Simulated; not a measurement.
# C2H8BSi: results and run times by method

C2H8BSi (SMILES B[SiH+]CC) has 12 atoms, and is taken here with a charge of +1 and with spin multiplicity 1. A run at the r²SCAN-D4/def2-SVP level (100 basis functions) took 1.6 s, on 2 threads of an Arm Neoverse V2. Every run below took under ten seconds.

Neighbour distances include: Si–C 1.90 Å, B–Si 1.94 Å, C–C 1.54 Å, Si–H 1.47 Å. Single points, computed with an electronic-structure code. Hardware for each run: 2 threads of an Arm Neoverse V2.

| Method | Basis | Energy (hartree) | Wall time | Notes |
| --- | --- | --- | --- | --- |
| r²SCAN-D4 | def2-SVP (100 functions) | −394.74941 | 1.6 s | no search from other starts |
| HF | STO-3G (32 functions) | −389.23304 | 0.12 s |  |

No ratio is drawn from the two times, since the runs differ in settings.

The r²SCAN-D4/def2-SVP run was launched with `dft run input.yaml --threads 2 --pin off --max-ram 4350MiB --events-out events.jsonl --progress --plain --runs-dir runs`.

Each time is the wall time of a single run on a shared host, where other jobs can slow it. The program was a development build of December 2026, and later builds may differ in speed. Unless noted, its times include a search for a lower state from other starts. The results hold for the settings shown, and need not be converged.
